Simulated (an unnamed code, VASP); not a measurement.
# How long does HSE06 take for Ga5Al7Sb12?

The system is an interface cell of composition Ga5Al7Sb12. A run at the HSE06 level (24 atoms, 4×4×1 k mesh) finished in 23 s in the unnamed code, on one NVIDIA GB200 GPU and 8 threads of an Arm Neoverse V2.

Cell: 24 atoms, edges of 4.354, 4.354 and 36.665 Å, angles of 90°. Single point with forces, populations and analysis of states, computed with the unnamed code. Settings: plane waves to 420 eV with PAW; a 4×4×1 k mesh; no spin polarisation. HSE06 took 23 s on one NVIDIA GB200 GPU and 8 threads of an Arm Neoverse V2. Result: gap 1.35 eV, largest force 0.053 eV/Å.

Another structure of this composition: 24 atoms, edges of 4.354, 4.354 and 36.752 Å, angles of 90°. Single point with forces, stress and fields on a grid, computed with VASP 6.6.1. Settings: plane waves to 400 eV with PAW (Al, Ga_d, Sb); a 6×6×1 k mesh; no spin polarisation; PBEsol. Result: gap 0.63 eV, largest force 0.101 eV/Å.

The HSE06 run was launched with `dft run in.yaml --threads 8 --pin off --max-ram 118750MiB --runs-dir r --events-out ev --progress --plain --backend cuda --devices 0, --max-vram 170GiB`.

Times are wall-clock times, each measured once on a host shared with other jobs, which makes it rough. Other jobs may have used the GPU too. The unnamed code was a development build of December 2026, and later builds may differ in speed. Gaps lie between the cell's highest filled and lowest empty level on the k mesh. The results hold for the settings shown, and need not be converged.
